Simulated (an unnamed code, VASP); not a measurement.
MoTe2 at 9 levels of theory: results, times and hardware

The system is a crystal of composition MoTe2. A run at the G₀W₀@PBE level (6 atoms, 6×6×2 k mesh) needed 67 s in the unnamed code, on one NVIDIA H100 GPU and 2 threads of an AMD EPYC 7R13 (Zen 3).

Cell: 6 atoms, space group P6_3/mmc, edges of 3.518, 3.518 and 13.974 Å, angles of 90°, 90° and 120°, 24.96 Å³ per atom. Single points, computed with the unnamed code. Settings: a 6×6×2 k mesh; no spin polarisation.

Method      Basis        Gap (eV)  Pressure (GPa)  Largest force (eV/Å)  Wall time  Hardware                                            Notes
PBE         PAW, 420 eV  0.83      2.9             0.179                 4.4 s      2 threads, Intel Xeon at 2.7 GHz                    also forces and stress
r²SCAN      PAW, 500 eV  0.94      2.2             0.074                 5.9 s      4 threads, Arm Neoverse V1                          also forces and stress
HSE06       PAW, 420 eV  1.24      −0.7            0.342                 66 s       1 × NVIDIA H100 + 2 threads, AMD EPYC 7R13 (Zen 3)  also forces, stress and bands on a path
PBE0        PAW, 420 eV  1.88      −0.7            0.347                 66 s       1 × NVIDIA H100 + 2 threads, AMD EPYC 7R13 (Zen 3)  also forces, stress, bands on a path and fields on a grid
G₀W₀@HSE06  PAW, 420 eV  1.15      –               –                     69 s       1 × NVIDIA H100 + 2 threads, AMD EPYC 7R13 (Zen 3)  340 empty bands; screening to 100 eV; contour deformation
G₀W₀@PBE    PAW, 420 eV  1.01      –               –                     67 s       1 × NVIDIA H100 + 2 threads, AMD EPYC 7R13 (Zen 3)  753 empty bands; screening to 170 eV; contour deformation

No ratio to PBE is drawn for the higher levels, since the runs differ in hardware and settings. From PBE to HSE06 the gap goes from 0.83 to 1.24 eV. The 1.15 eV of G₀W₀@HSE06 is a quasiparticle gap; its starting point has 1.24 eV.

The starting cell is the same as above. Relaxations of cell and atoms, run with VASP 6.6.1. Settings: plane waves to 600 eV with PAW (Mo_sv, Te); a 9×9×2 k mesh; no spin polarisation. Each run used 2 MPI ranks on an Intel Xeon 6975P-C (Granite Rapids).

Method      Relaxed volume (Å³/atom)  Gap (eV)
PBE-D3(BJ)  24.15                     0.67
r²SCAN      27.02                     1.06

The cell relaxes to 27.02 Å³ per atom with r²SCAN, against 24.15 with PBE-D3(BJ).

Another cell: 6 atoms, space group P6_3/mmc, edges of 3.542, 3.542 and 14.177 Å, angles of 90°, 90° and 120°, 25.67 Å³ per atom. Single points with forces, stress and bands on a path, run with the unnamed code.

Method      Basis                           k mesh   Gap (eV)  Pressure (GPa)  Largest force (eV/Å)  Wall time  Hardware                                            Notes
PBE         PAW, 420 eV                     12×12×2  0.82      1.9             0.198                 15 s       2 threads, AMD EPYC 7R13 (Zen 3)                    no spin polarisation
r²SCAN+SOC  fully relativistic PAW, 500 eV  12×12×2  0.92      1.2             0.023                 13 s       1 × NVIDIA H100 + 2 threads, AMD EPYC 7R13 (Zen 3)  noncollinear spin
HF          PAW, 420 eV                     6×6×2    5.07      1.9             0.829                 2.5 min    1 × NVIDIA H100 + 2 threads, AMD EPYC 7R13 (Zen 3)  no spin polarisation

No ratio to PBE is drawn for r²SCAN+SOC, since the runs differ in hardware and settings.

The r²SCAN (VASP) run was launched with:
    mpirun -np 2 vasp_std > vasp.out

Each time is the wall time of a single run on a host shared with other jobs, which makes it rough. Other jobs may have used the GPU too. The unnamed code was a development build of December 2026, and later builds may differ in speed. With spin, its times can include a search for a lower state. Gaps are read on the k mesh, which can miss the band edges. The results hold for the settings shown, and need not be converged.
